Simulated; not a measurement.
# What PBE and B3LYP cost for ReS2

ReS2 has 3 atoms, and is taken here as neutral and with spin multiplicity 2. A run at the B3LYP-D4/def2-TZVP level (114 basis functions) finished in 7.0 s, on 2 threads of an AMD EPYC 9R14 (Zen 4), building on an earlier run. Every run below took under a minute.

Neighbour distances: Re–S 2.22 Å, S–S 2.04 Å. Single points, run with an electronic-structure code. Settings: def2-TZVP (114 functions); unrestricted; no search from other starts; core potential; started from an earlier run. Each one ran with 2 threads of an AMD EPYC 9R14 (Zen 4).

| Method | Energy (hartree) | Dipole (D) | Wall time | Notes |
| --- | --- | --- | --- | --- |
| PBE-D4 | −874.34803 | 1.55 | 3.0 s | also forces |
| r²SCAN-D4 | −874.61571 | – | 18 s |  |
| B3LYP-D4 | −874.68830 | – | 7.0 s |  |
| PBE0-D4 | −874.34096 | – | 6.0 s |  |
| ωB97X-V | −874.44360 | – | 25 s |  |

No ratio to PBE-D4 is drawn for the higher levels, since the runs differ in settings. ⟨S²⟩ of the unrestricted determinant reaches 1.58, against 0.75 for a pure spin state.

The B3LYP-D4 run was launched with `dft run in.yaml --threads 2 --pin off --events-out ev --progress --plain --max-ram 4352MiB`.

Each time is the wall time of a single run on a shared host, where other jobs can slow it. The times of the program are those of a development build of December 2026. The results hold for the settings shown, and need not be converged.
